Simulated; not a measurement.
# How long does HSE06 take for La16O23F?

The system is a supercell of composition La16O23F with a charge of −1 per cell. A run at the HSE06 level (40 atoms, 1×1×1 shifted k mesh) finished in 6.6 min, on 8 threads of an Arm Neoverse V1, building on an earlier run.

Cell: 40 atoms, edges of 7.881, 7.881 and 12.376 Å, angles of 90°, 90° and 120°, 16.64 Å³ per atom. Single points with forces, computed with an electronic-structure code. Settings: a 1×1×1 shifted k mesh; spin-polarised; total moment held. Each one ran with 8 threads of an Arm Neoverse V1.
- PBE (plane waves to 550 eV with PAW (an earlier set)): 33 s; gap 0.33 eV, largest force 0.026 eV/Å, net moment 2.00 μB
- r²SCAN (plane waves to 500 eV with PAW (an earlier set)): 50 s; gap 0.42 eV, largest force 0.084 eV/Å, net moment 2.00 μB
- HSE06 (plane waves to 420 eV with PAW (an earlier set); started from an earlier run; also populations, field gradients and analysis of states): 6.6 min; gap 0.89 eV, largest force 0.316 eV/Å, net moment 2.00 μB

No ratio to PBE is drawn for r²SCAN or HSE06, since the runs differ in settings. At one k point in this cell, the results of HSE06 may be off.

The HSE06 run was launched with `dft run input.yaml --threads 8 --pin off --max-ram 18841MiB --backend cpu --events-out ev --progress --plain --runs-dir out`.

Times are wall-clock times, each measured once on a shared host, where other jobs can slow it. The times of the program are those of a development build of December 2026. With spin, its times can include a search for a lower state. Gaps lie between the cell's highest filled and lowest empty level on the k mesh. The 1×1×1 mesh is coarse, and a denser one would cost more. The results hold for the settings shown, and need not be converged.
